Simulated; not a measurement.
# What PBE and PBE0 cost for C2H9AlS

C2H9AlS has 13 atoms, and is taken here as neutral and with spin multiplicity 3, which need not be its ground state. A run at the PBE0-D4/def2-TZVP level (190 basis functions) took 7.0 s, on 4 threads of an Arm Neoverse V1. Every run below took under ten seconds.

Neighbour distances: Al–S 2.47 Å, C–S 1.81 Å, Al–H 1.60 to 1.61 Å, C–H 1.10 Å. Single points, computed with an electronic-structure code. Settings: def2-TZVP (190 functions); unrestricted; no search from other starts. Hardware for each run: 4 threads of an Arm Neoverse V1.

| Method | Energy (hartree) | Wall time | Notes |
| --- | --- | --- | --- |
| PBE-D4 | −721.65724 | 6.0 s | started from an earlier run |
| r²SCAN-D4 | −721.97268 | 8.5 s | started from an earlier run |
| PBE0-D4 | −721.72408 | 7.0 s |  |

No ratio to PBE-D4 is drawn for r²SCAN-D4 or PBE0-D4, because of different settings or a start from an earlier run.

The PBE0-D4 run was launched with `dft run in.yaml --threads 4 --pin off --events-out ev --progress --plain --max-ram 3916MiB`.

Each time is the wall time of a single run on a host shared with other jobs, which makes it rough. The program was a development build of December 2026, and later builds may differ in speed. The results hold for the settings shown, and need not be converged.
